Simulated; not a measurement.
The cost of calculations on In3H3I6

In3H3I6 has 12 atoms, and is taken here as neutral and with spin multiplicity 1. A run at the CCSD(T)/def2-SVP level (249 basis functions) needed 33 s, on one NVIDIA H100 GPU and 2 threads of an AMD EPYC 7R13 (Zen 3), building on an earlier run. Every run below took under a minute.

Neighbour distances: In–I 2.68 to 2.69 Å, In–H 1.91 Å. Single points, run with an electronic-structure code. Settings: core potential. Each one ran with one NVIDIA H100 GPU and 2 threads of an AMD EPYC 7R13 (Zen 3).

Method     Basis                       Energy (hartree)  Correlation energy (hartree)  HOMO–LUMO gap (eV)  Dipole (D)  Wall time  Notes
PBE-D4     def2-TZVP (468 functions)   −2358.74981       –                             2.41                0.17        7.5 s      no search from other starts; density fitting; started from an earlier run; also forces
r²SCAN-D4  def2-TZVP (468 functions)   −2359.72869       –                             2.78                0.19        6.0 s      no search from other starts; density fitting; started from an earlier run; also forces
HF         def2-TZVP (468 functions)   −2349.70743       –                             9.77                –           4.9 s      no search from other starts; density fitting; started from an earlier run
B3LYP-D4   def2-TZVP (468 functions)   −2359.61115       –                             3.71                –           7.0 s      no search from other starts; density fitting; started from an earlier run
PBE0       def2-TZVPP (492 functions)  −2358.88184       –                             –                   0.20        7.0 s      density fitting; also forces
MP2        def2-TZVP (468 functions)   −2353.52894       −3.82133                      –                   –           9.0 s      36 frozen orbitals; no search from other starts; started from an earlier run
RPA@PBE    def2-TZVP (468 functions)   −2354.43172       −4.87024                      –                   –           12 s       36 frozen orbitals; no search from other starts; started from an earlier run
CCSD(T)    def2-SVP (249 functions)    −2350.70770       −1.07664                      –                   –           33 s       36 frozen orbitals; no search from other starts; started from an earlier run

No ratio to PBE-D4/def2-TZVP is drawn for the higher levels, because of different settings or a start from an earlier run.

The CCSD(T)/def2-SVP run was launched with:
    dft run in.yaml --threads 2 --pin off --events-out ev --progress --plain --max-ram 32768MiB --backend cuda --devices 0, --max-vram 18GiB

Each time is the wall time of a single run on a host shared with other jobs, which makes it rough. Other jobs may have used the GPU too. The program was a development build of December 2026, and later builds may differ in speed. Unless noted, its times include a search for a lower state from other starts. The results hold for the settings shown, and need not be converged.
